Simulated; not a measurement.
# C3H9AlF3N at 2 levels of theory: results, times and hardware

C3H9AlF3N (SMILES [NH3+][AlH2-][CH2]C(F)(F)CF) has 17 atoms, and is taken here as neutral and with spin multiplicity 1. A run at the r²SCAN-D4/def2-SVP level (161 basis functions) needed 2.7 s, on 4 threads of an Arm Neoverse V1.

Neighbour distances include: Al–N 2.04 Å, Al–C 2.04 Å, C–F 1.36 to 1.38 Å, C–C 1.51 to 1.54 Å. Single points, computed with an electronic-structure code. Each one ran with 4 threads of an Arm Neoverse V1.

| Method | Basis | Energy (hartree) | Wall time | Notes |
| --- | --- | --- | --- | --- |
| r²SCAN-D4 | def2-SVP (161 functions) | −715.78850 | 2.7 s | no search from other starts |
| HF | STO-3G (53 functions) | −704.36338 | 0.24 s |  |

No ratio is drawn from the two times, since the runs differ in settings.

The r²SCAN-D4/def2-SVP run was launched with `dft run input.yaml --threads 4 --pin off --max-ram 7830MiB --events-out events.jsonl --progress --plain --runs-dir runs`.

Times are wall-clock times, each measured once on a host shared with other jobs, which makes it rough. The times of the program are those of a development build of December 2026. Unless noted, its times include a search for a lower state from other starts. Results belong to these settings; their convergence is not shown here.
